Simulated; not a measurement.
# How long does r²SCANh take for GeNH5SeO?

GeNH5SeO (SMILES [NH2][GeH]([OH])[SeH]) has 9 atoms, and is taken here as neutral and with spin multiplicity 1. A geometry optimisation at the r²SCANh-D4/def2-SVP level (117 basis functions) needed 70 s, on 2 threads of an Arm Neoverse V2. Every run below took under five minutes.

Neighbour distances at the start include: Ge–Se 2.30 Å, Ge–O 1.76 Å, Ge–N 1.82 Å, Se–H 1.59 Å. Geometry optimisations, run with an electronic-structure code. Settings: def2-SVP (117 functions).

| Method | Energy (hartree) | Dipole (D) | Wall time | Hardware |
| --- | --- | --- | --- | --- |
| r²SCAN-D4 | −4610.86976 | 1.56 | 19 s | 2 threads, Intel Xeon 6975P-C (Granite Rapids) |
| r²SCANh-D4 | −4610.85036 | 1.45 | 70 s | 2 threads, Arm Neoverse V2 |

No cost ratio is given, since the runs differ in hardware.

The r²SCANh-D4 run was launched with `dft run input.yaml --threads 2 --pin off --max-ram 3072MiB --backend cpu --events-out ev --progress --plain --runs-dir out`.

Each time is the wall time of a single run on a shared host, where other jobs can slow it. The program was a development build of December 2026, and later builds may differ in speed. Unless noted, its times include a search for a lower state from other starts. Results belong to these settings; their convergence is not shown here.
